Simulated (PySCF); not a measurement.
# Timings for C3H12O3S3Si3: KT2 and WP04

C3H12O3S3Si3 (SMILES CO[SiH]1S[SiH](OC)S[SiH](OC)S1) has 24 atoms, and is taken here as neutral and with spin multiplicity 1. An NMR calculation at the WP04/6-31G* level (216 basis functions) finished in 60 s in PySCF, on 1 thread of an AMD EPYC 7B13 (Zen 3).

Neighbour distances include: Si–S 2.12 to 2.15 Å, Si–O 1.60 Å, C–O 1.40 Å, Si–H 1.45 to 1.46 Å. NMR calculations, run with PySCF 2.14.0 (with in-house routines). Settings: 6-31G* (216 functions); density fitting. Each one ran with 1 thread of an AMD EPYC 7B13 (Zen 3).

| Method | Mean C shielding (ppm) | Mean H shielding (ppm) | HOMO–LUMO gap (eV) | Wall time |
| --- | --- | --- | --- | --- |
| KT2 | 144.8 | 27.87 | 4.42 | 1.7 min |
| WP04 | 136.1 | 28.66 | 5.99 | 60 s |

With matching settings and hardware, WP04 took about 0.59 times as long as KT2. A ratio under one can come from fewer iterations or a quieter host.

Times are wall-clock times, each measured once on a host shared with other jobs, which makes it rough. Results belong to these settings; their convergence is not shown here.
